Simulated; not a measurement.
W23MoSe48: results and run times by method

The system is a supercell of composition W23MoSe48 with a charge of −1 per cell. A run at the HSE06 level (72 atoms, 1×1×1 shifted k mesh) needed 2.1 min, on one NVIDIA H100 GPU and 4 threads of an AMD EPYC 7R13 (Zen 3), building on an earlier run. Every run below took under five minutes.

Cell: 72 atoms, edges of 11.258, 11.258 and 12.826 Å, angles of 90°, 90° and 120°, 19.55 Å³ per atom. Single points with forces, run with an electronic-structure code. Settings: spin-polarised; total moment held. Each run used one NVIDIA H100 GPU and 4 threads of an AMD EPYC 7R13 (Zen 3).

Method  Basis                         k mesh         Gap (eV)  Largest force (eV/Å)  Net moment (μB)  Wall time  Notes
PBE     PAW (an earlier set), 420 eV  2×2×2 shifted  none      0.110                 1.00             45 s       started from an earlier run; also populations, field gradients and analysis of states
r²SCAN  PAW (an earlier set), 500 eV  2×2×2 shifted  none      0.408                 1.00             47 s
HSE06   PAW (an earlier set), 420 eV  1×1×1 shifted  –         0.577                 –                2.1 min    started from an earlier run; also populations, field gradients and analysis of states

No ratio to PBE is drawn for r²SCAN or HSE06, since the runs differ in settings. At one k point in this cell, the results of HSE06 may be off.

Times are wall-clock times, each measured once on a shared host, where other jobs can slow it. Other jobs may have used the GPU too. The times of the program are those of a development build of December 2026. With spin, its times can include a search for a lower state. The results hold for the settings shown, and need not be converged.
